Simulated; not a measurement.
# Timings for CH3S: PBE, CCSD(T) and more

CH3S has 5 atoms, and is taken here with a charge of −1 and with spin multiplicity 3, which need not be its ground state. A run at the CCSD(T)/def2-QZVPPD level (235 basis functions) needed 23 min, on 4 threads of an Arm Neoverse V2.

Neighbour distances: C–H 1.08 Å. No bond of normal length joins CH3 and S, which come within 3.14 Å. Single points, computed with an electronic-structure code. Settings: unrestricted. Hardware for each run: 4 threads of an Arm Neoverse V2.

| Method | Basis | Energy (hartree) | Correlation energy (hartree) | Wall time | Notes |
| --- | --- | --- | --- | --- | --- |
| LDA | def2-TZVPPD | −436.27036 | – | 7.0 s |  |
| PBE-D4 | def2-TZVPPD | −437.82111 | – | 18 s |  |
| r²SCAN-D4 | def2-TZVPPD | −437.99834 | – | 52 s |  |
| B3LYP-D4 | def2-TZVPPD | −438.08274 | – | 10 s |  |
| PBE0-D4 | def2-SVPD (71 functions) | −437.68443 | – | 3.2 s |  |
| ωB97M-V | def2-TZVPPD | −437.99283 | – | 32 s |  |
| B2PLYP | def2-TZVPPD | −437.88106 | – | 16 s | 6 frozen orbitals |
| CCSD(T) | def2-TZVPPD | −437.48297 | −0.37517 | 33 s | 6 frozen orbitals |
| CCSD(T) | def2-QZVPPD (235 functions) | −437.51808 | −0.39771 | 23 min | 6 frozen orbitals |

No ratio to PBE-D4/def2-TZVPPD is drawn for the higher levels, because of different settings or searches for a lower state.

The CCSD(T)/def2-QZVPPD run was launched with `dft run input.yaml --threads 4 --pin off --max-ram 10240MiB --backend cpu --events-out ev --progress --plain --runs-dir out`.

Times are wall-clock times, each measured once on a shared host, where other jobs can slow it. The times of the program are those of a development build of December 2026. Unless noted, its times include a search for a lower state from other starts. The results hold for the settings shown, and need not be converged.
